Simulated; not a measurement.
# Timings for CH4OSi2: PBE, CCSD(T) and more

CH4OSi2 has 8 atoms, and is taken here as neutral and with spin multiplicity 1. A run at the CCSD(T)/def2-TZVPP level (202 basis functions) took 72 s, on 2 threads of an Intel Xeon Platinum 8175M (Skylake). Every run below took under five minutes.

Neighbour distances include: Si–Si 2.24 Å, Si–O 1.52 Å, Si–C 1.85 to 1.95 Å, Si–H 1.48 Å. Single points, computed with an electronic-structure code. Settings: def2-TZVPP (202 functions). Each one ran with 2 threads of an Intel Xeon Platinum 8175M (Skylake).
- PBE-D4: 3.2 s; energy −694.32972 hartree
- r²SCAN-D4: 4.3 s; energy −694.63841 hartree
- B3LYP-D4: 4.3 s; energy −694.80143 hartree
- PBE0-D4: 3.8 s; energy −694.37954 hartree, HOMO–LUMO gap 4.78 eV
- ωB97M-V: 14 s; energy −694.66347 hartree
- CCSD(T) (12 frozen orbitals): 72 s; energy −693.63606 hartree, correlation energy −0.69912 hartree

On like hardware and at like settings, r²SCAN-D4 took about 1.3 times as long as PBE-D4, ωB97M-V about 4.2 times and CCSD(T) about 22 times.

The CCSD(T) run was launched with `dft run in.yaml --threads 2 --pin off --events-out ev --progress --plain --max-ram 4352MiB`.

Each time is the wall time of a single run on a host shared with other jobs, which makes it rough. The program was a development build of December 2026, and later builds may differ in speed. Unless noted, its times include a search for a lower state from other starts. The results hold for the settings shown, and need not be converged.
